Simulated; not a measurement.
# How long does CCSD(T) take for CH6AlClSi2?

CH6AlClSi2 (SMILES C[Si](=[SiH2])[AlH][Cl]) has 11 atoms, and is taken here as neutral and with spin multiplicity 1. A run at the CCSD(T)/def2-SVP level (116 basis functions) needed 12 s, on 2 threads of an Arm Neoverse V1. Every run below took under a minute.

Neighbour distances include: Al–Cl 2.12 Å, Si–Si 2.15 Å, Al–Si 2.38 Å, Si–C 1.89 Å. Single points, run with an electronic-structure code. Hardware for each run: 2 threads of an Arm Neoverse V1.
- MP2 (def2-TZVPP, 283 functions; 21 frozen orbitals): 13 s; energy −1321.39915 hartree, correlation energy −0.67656 hartree
- CCSD(T) (def2-SVP, 116 functions; 21 frozen orbitals): 12 s; energy −1320.85001 hartree, correlation energy −0.61422 hartree

No cost ratio is given, since the runs differ in settings.

The CCSD(T)/def2-SVP run was launched with `dft run input.yaml --threads 2 --pin off --max-ram 4350MiB --events-out events.jsonl --progress --plain --runs-dir runs`.

Each time is the wall time of a single run on a host shared with other jobs, which makes it rough. The program was a development build of December 2026, and later builds may differ in speed. Unless noted, its times include a search for a lower state from other starts. The results hold for the settings shown, and need not be converged.
